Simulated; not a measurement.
# Timings for ZnSi2ClF2: HF and r²SCAN

ZnSi2ClF2 has 6 atoms, and is taken here with a charge of +1 and with spin multiplicity 1. A run at the r²SCAN-D4/def2-SVP level (113 basis functions) took 2.4 s, on 2 threads of an Intel Xeon Platinum 8259CL (Cascade Lake).

Neighbour distances: Zn–Si 2.48 Å, Si–Cl 1.96 Å, Si–Si 2.36 Å, Si–F 1.62 Å. Single points, computed with an electronic-structure code. Each run used 2 threads of an Intel Xeon Platinum 8259CL (Cascade Lake).
- r²SCAN-D4 (def2-SVP, 113 functions; no search from other starts): 2.4 s; energy −3017.17199 hartree, HOMO–LUMO gap 2.18 eV
- HF (STO-3G, 55 functions): 2.9 s; energy −2978.99557 hartree

No ratio is drawn from the two times, since the runs differ in settings.

The r²SCAN-D4/def2-SVP run was launched with `dft run input.yaml --threads 2 --pin off --max-ram 4350MiB --events-out events.jsonl --progress --plain --runs-dir runs`.

Each time is the wall time of a single run on a host shared with other jobs, which makes it rough. The program was a development build of December 2026, and later builds may differ in speed. Unless noted, its times include a search for a lower state from other starts. Results belong to these settings; their convergence is not shown here.
